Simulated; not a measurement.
# What PBE and B3LYP cost for Zn3H6O6

Zn3H6O6 has 15 atoms, and is taken here with a charge of +1 and with spin multiplicity 2. A run at the B3LYP-D4/def2-TZVP level (366 basis functions) needed 8.0 s, on one NVIDIA H100 GPU and 2 threads of an AMD EPYC 7R13 (Zen 3), building on an earlier run. Every run below took under a minute.

Neighbour distances: Zn–Zn 2.92 Å, Zn–O 1.79 to 1.95 Å, O–H 0.96 to 0.97 Å. Single points, run with an electronic-structure code. Settings: def2-TZVP (366 functions); unrestricted; no search from other starts. Each run used one NVIDIA H100 GPU and 2 threads of an AMD EPYC 7R13 (Zen 3).

| Method | Energy (hartree) | Wall time | Notes |
| --- | --- | --- | --- |
| PBE-D4 | −5791.98615 | 6.0 s | started from an earlier run |
| B3LYP-D4 | −5793.40202 | 8.0 s | started from an earlier run |
| PBE0-D4 | −5792.01004 | 6.0 s |  |

No ratio to PBE-D4 is drawn for B3LYP-D4 or PBE0-D4, because of different settings or a start from an earlier run.

The starting geometry is the same as above. Geometry optimisation, run with an electronic-structure code. Settings: def2-SVP (207 functions); unrestricted; no search from other starts. r²SCAN-D4 took 31 s on one NVIDIA H100 GPU and 2 threads of an AMD EPYC 7R13 (Zen 3). Result: energy −5791.70229 hartree.

The B3LYP-D4/def2-TZVP run was launched with `dft run in.yaml --threads 2 --pin off --events-out ev --progress --plain --max-ram 32768MiB --backend cuda --devices 0, --max-vram 18GiB`.

Times are wall-clock times, each measured once on a host shared with other jobs, which makes it rough. Other jobs may have used the GPU too. The program was a development build of December 2026, and later builds may differ in speed. The results hold for the settings shown, and need not be converged.
